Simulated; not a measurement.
# What PBEsol and HSE06 cost for Na5Li3F8

The system is a periodic cell of composition Na5Li3F8. A run at the HSE06 level (64 atoms, 1×1×1 shifted k mesh) needed 16 s, on one NVIDIA GB300 GPU and 8 threads of an Arm Neoverse V2.

Cell: 64 atoms, space group P1, edges of 8.882 Å, angles of 90°, 10.95 Å³ per atom. Single point with forces, populations and analysis of states, run with an electronic-structure code. Settings: plane waves to 420 eV with PAW; a 1×1×1 shifted k mesh; no spin polarisation; symmetry off. HSE06 took 16 s on one NVIDIA GB300 GPU and 8 threads of an Arm Neoverse V2. Result: gap 9.60 eV, largest force 0.044 eV/Å.

Starting cell: 64 atoms, space group P1, edges of 8.787 Å, angles of 90°, 10.60 Å³ per atom. Relaxation of the atoms and part of the cell, computed with an electronic-structure code. Further output: populations. Settings: plane waves to 420 eV with PAW; a 1×1×1 shifted k mesh; no spin polarisation; symmetry off. PBEsol took 8.5 s on one NVIDIA GB300 GPU and 8 threads of an Arm Neoverse V2. Result: relaxed volume 10.95 Å³/atom, gap 7.27 eV.

The HSE06 run was launched with `dft run in.yaml --threads 8 --pin off --max-ram 118750MiB --runs-dir r --events-out ev --progress --plain --backend cuda --devices 0,`.

Each time is the wall time of a single run on a shared host, where other jobs can slow it. Other jobs may have used the GPU too. The program was a development build of December 2026, and later builds may differ in speed. Gaps are read on the k mesh, which can miss the band edges. The 1×1×1 mesh is coarse, and a denser one would cost more. The results hold for the settings shown, and need not be converged.
